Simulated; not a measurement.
# KLiF2 at 5 levels of theory: results, times and hardware

The system is a crystal of composition KLiF2. A run at the G₀W₀@PBE level (4 atoms, 4×4×4 k mesh) finished in 47 s, on 2 threads of an Arm Neoverse V2. Every run below took under a minute.

Cell: 4 atoms, space group P4/mmm, edges of 3.496, 3.496 and 4.926 Å, angles of 90°, 15.05 Å³ per atom. Single points, run with an electronic-structure code. Settings: no spin polarisation. Each run used 2 threads of an Arm Neoverse V2.
- PBE (plane waves to 420 eV with PAW; 8×8×6 mesh; also forces, stress and bands on a path): 2.3 s; gap 5.72 eV, pressure 1.7 GPa
- r²SCAN (plane waves to 500 eV with PAW; 8×8×6 mesh; also forces, stress and bands on a path): 4.9 s; gap 6.47 eV, pressure 0.0 GPa
- HSE06 (plane waves to 420 eV with PAW; 6×6×4 mesh; also forces, stress and bands on a path): 47 s; gap 7.75 eV, pressure 0.7 GPa
- PBE0 (plane waves to 420 eV with PAW; 6×6×4 mesh; also forces, stress and bands on a path): 47 s; gap 8.52 eV, pressure 0.6 GPa
- G₀W₀@PBE (plane waves to 420 eV with PAW; 4×4×4 mesh; 179 empty bands; screening to 120 eV; contour deformation): 47 s; gap 9.17 eV

No ratio to PBE is drawn for the higher levels, since the runs differ in settings. The 9.17 eV of G₀W₀@PBE is a quasiparticle gap; its starting point has 5.72 eV.

Starting cell: 4 atoms, space group P4/mmm, edges of 3.548, 3.548 and 4.991 Å, angles of 90°, 15.70 Å³ per atom. Relaxation of cell and atoms, run with an electronic-structure code. Further output: fields on a grid. Settings: plane waves to 500 eV with PAW; a 6×6×6 k mesh; no spin polarisation. r²SCAN took 12 s on 2 threads of an Arm Neoverse V2. Result: relaxed volume 15.05 Å³/atom, gap 6.47 eV.

The G₀W₀@PBE run was launched with `dft run input.yaml --threads 2 --pin off --max-ram 2211MiB --backend cpu --events-out ev --progress --plain --runs-dir out`.

Each time is the wall time of a single run on a host shared with other jobs, which makes it rough. The program was a development build of December 2026, and later builds may differ in speed. Gaps are read on the k mesh, which can miss the band edges. Results belong to these settings; their convergence is not shown here.
